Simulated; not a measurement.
# How long does r²SCAN take for C3H5Ga?

C3H5Ga (SMILES [Ga][CH]1CC1) has 9 atoms, and is taken here as neutral and with spin multiplicity 1. A run at the r²SCAN-D4/def2-SVP level (99 basis functions) needed 1.9 s, on 2 threads of an Intel Xeon at 2.7 GHz.

Neighbour distances: Ga–C 2.13 Å, C–C 1.49 to 1.52 Å, C–H 1.08 to 1.09 Å. Single points, run with an electronic-structure code. Each one ran with 2 threads of an Intel Xeon at 2.7 GHz.

| Method | Basis | Energy (hartree) | Wall time | Notes |
| --- | --- | --- | --- | --- |
| r²SCAN-D4 | def2-SVP (99 functions) | −2041.70557 | 1.9 s | no search from other starts |
| HF | STO-3G (38 functions) | −2015.88759 | 1.7 s |  |

No ratio is drawn from the two times, since the runs differ in settings.

The r²SCAN-D4/def2-SVP run was launched with `dft run input.yaml --threads 2 --pin off --max-ram 4350MiB --events-out events.jsonl --progress --plain --runs-dir runs`.

Times are wall-clock times, each measured once on a shared host, where other jobs can slow it. The program was a development build of December 2026, and later builds may differ in speed. Unless noted, its times include a search for a lower state from other starts. The results hold for the settings shown, and need not be converged.
